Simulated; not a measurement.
The cost of calculations on C3H6OS

C3H6OS (SMILES OC1CCS1) has 11 atoms, and is taken here as neutral and with spin multiplicity 1. A run at the CCSD(T)/def2-TZVPP level (250 basis functions) took 2.5 min, on 4 threads of an Arm Neoverse V1.

Neighbour distances include: C–S 1.83 to 1.85 Å, C–O 1.39 Å, C–C 1.53 Å, O–H 0.96 Å. Single points, computed with an electronic-structure code. Hardware for each run: 4 threads of an Arm Neoverse V1.

Method     Basis                       Energy (hartree)  Correlation energy (hartree)  HOMO–LUMO gap (eV)  Dipole (D)  Wall time  Notes
PBE-D4     def2-TZVPP (250 functions)  −591.01119        –                             4.34                0.94        2.4 s      also forces
r²SCAN-D4  def2-TZVPP (250 functions)  −591.27477        –                             4.84                1.01        4.9 s      also forces
B3LYP-D4   def2-TZVPP (250 functions)  −591.44272        –                             6.06                0.94        4.6 s      also forces
PBE0-D4    def2-TZVPP (250 functions)  −591.05809        –                             6.56                –           2.9 s
ωB97X-V    def2-TZVPP (250 functions)  −591.29334        –                             11.11               –           7.5 s
B2PLYP     def2-TZVPP (250 functions)  −591.12215        –                             –                   –           6.0 s      9 frozen orbitals
MP2        def2-QZVPP (478 functions)  −590.55571        −0.98824                      –                   –           24 s       9 frozen orbitals
CCSD(T)    def2-TZVPP (250 functions)  −590.54997        −1.00257                      –                   –           2.5 min    9 frozen orbitals

With matching settings and hardware, r²SCAN-D4/def2-TZVPP took about 2.0 times as long as PBE-D4/def2-TZVPP, and B3LYP-D4/def2-TZVPP about 1.9 times. No ratio to PBE-D4/def2-TZVPP is drawn for the other higher levels, since the runs differ in settings.

The CCSD(T)/def2-TZVPP run was launched with:
    dft run in.yaml --threads 4 --pin off --events-out ev --progress --plain --max-ram 10444MiB

Times are wall-clock times, each measured once on a host shared with other jobs, which makes it rough. The program was a development build of December 2026, and later builds may differ in speed. Unless noted, its times include a search for a lower state from other starts. Results belong to these settings; their convergence is not shown here.
